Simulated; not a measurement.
# How long does r²SCAN take for CH2SiSn?

CH2SiSn (SMILES C=[Si]=[Sn]) has 5 atoms, and is taken here as neutral and with spin multiplicity 3, which need not be its ground state. A run at the r²SCAN-D4/def2-SVP level (68 basis functions) took 6.6 s, on 1 thread of an Arm Neoverse N1. Every run below took under ten seconds.

Neighbour distances: Sn–Si 2.41 Å, Si–C 1.77 Å, C–H 1.08 Å. Single points, run with an electronic-structure code. Settings: unrestricted. Each one ran with 1 thread of an Arm Neoverse N1.
- r²SCAN-D4 (def2-SVP, 68 functions; no search from other starts; core potential): 6.6 s; energy −542.91862 hartree
- HF (STO-3G, 43 functions): 6.9 s; energy −6287.29874 hartree

No cost ratio is given, since the runs differ in settings. ⟨S²⟩ of the unrestricted determinant reaches 2.49, against 2.00 for a pure spin state.

The r²SCAN-D4/def2-SVP run was launched with `dft run input.yaml --threads 1 --pin off --max-ram 2610MiB --events-out events.jsonl --progress --plain --runs-dir runs`.

Each time is the wall time of a single run on a host shared with other jobs, which makes it rough. The program was a development build of December 2026, and later builds may differ in speed. Unless noted, its times include a search for a lower state from other starts. Results belong to these settings; their convergence is not shown here.
